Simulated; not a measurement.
# What PBE and PBE0 cost for C5H5Cl3Zr

C5H5Cl3Zr has 14 atoms, and is taken here with a charge of −1 and with spin multiplicity 2. A run at the PBE0-D4/def2-SVP level (180 basis functions) took 29 s, on 4 threads of an Arm Neoverse V2. Every run below took under a minute.

Neighbour distances: Zr–Cl 2.37 Å, Zr–C 2.50 to 2.51 Å, C–C 1.42 Å, C–H 1.09 Å. Single points, run with an electronic-structure code. Settings: def2-SVP (180 functions); unrestricted; no search from other starts; core potential. Each one ran with 4 threads of an Arm Neoverse V2.

| Method | Energy (hartree) | Wall time | Notes |
| --- | --- | --- | --- |
| BLYP-D4 | −1620.79478 | 15 s | started from an earlier run |
| PBE-D4 | −1620.12885 | 15 s | started from an earlier run |
| PBE0-D4 | −1620.24776 | 29 s |  |

No ratio to PBE-D4 is drawn for PBE0-D4, since the runs differ in settings. The highest filled level lies above zero in at least one run, where the extra charge is then held only by the finite basis.

The PBE0-D4 run was launched with `dft run in.yaml --threads 4 --pin off --events-out ev --progress --plain --max-ram 4787MiB`.

Times are wall-clock times, each measured once on a shared host, where other jobs can slow it. The program was a development build of December 2026, and later builds may differ in speed. Results belong to these settings; their convergence is not shown here.
